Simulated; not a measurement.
# How long does CCSD(T) take for BeN2H6Cl2?

BeN2H6Cl2 has 11 atoms, and is taken here as neutral and with spin multiplicity 1. A run at the CCSD(T)/def2-TZVP level (191 basis functions) took 53 s, on 4 threads of an Arm Neoverse V2, building on an earlier run. Every run below took under a minute.

Neighbour distances: Be–Cl 1.97 Å, Be–N 1.79 Å, N–H 1.02 Å. Single points, run with an electronic-structure code. Settings: def2-TZVP (191 functions); no search from other starts; started from an earlier run. Each one ran with 4 threads of an Arm Neoverse V2.

| Method | Energy (hartree) | Correlation energy (hartree) | HOMO–LUMO gap (eV) | Dipole (D) | Wall time | Notes |
| --- | --- | --- | --- | --- | --- | --- |
| BLYP-D4 | −1048.51238 | – | 4.34 | – | 1.6 s |  |
| PBE-D4 | −1048.01406 | – | 4.55 | – | 1.4 s |  |
| r²SCAN-D4 | −1048.43007 | – | 5.59 | 7.85 | 3.5 s | also forces |
| HF | −1046.32687 | – | 11.96 | – | 1.1 s |  |
| HSE06-D4 | −1048.08481 | – | 5.89 | – | 2.2 s |  |
| PBE0-D4 | −1048.10840 | – | 6.64 | – | 2.1 s |  |
| ωB97M-V | −1048.45475 | – | 10.02 | – | 6.5 s |  |
| RPA@PBE | −1047.75628 | −1.47457 | – | – | 3.2 s | 12 frozen orbitals |
| CCSD(T) | −1047.32179 | −0.99491 | – | – | 53 s | 12 frozen orbitals |

No ratio to PBE-D4 is drawn for the higher levels, because of different settings or a start from an earlier run.

The CCSD(T) run was launched with `dft run in.yaml --threads 4 --pin off --events-out ev --progress --plain --max-ram 3916MiB`.

Times are wall-clock times, each measured once on a host shared with other jobs, which makes it rough. The times of the program are those of a development build of December 2026. Results belong to these settings; their convergence is not shown here.
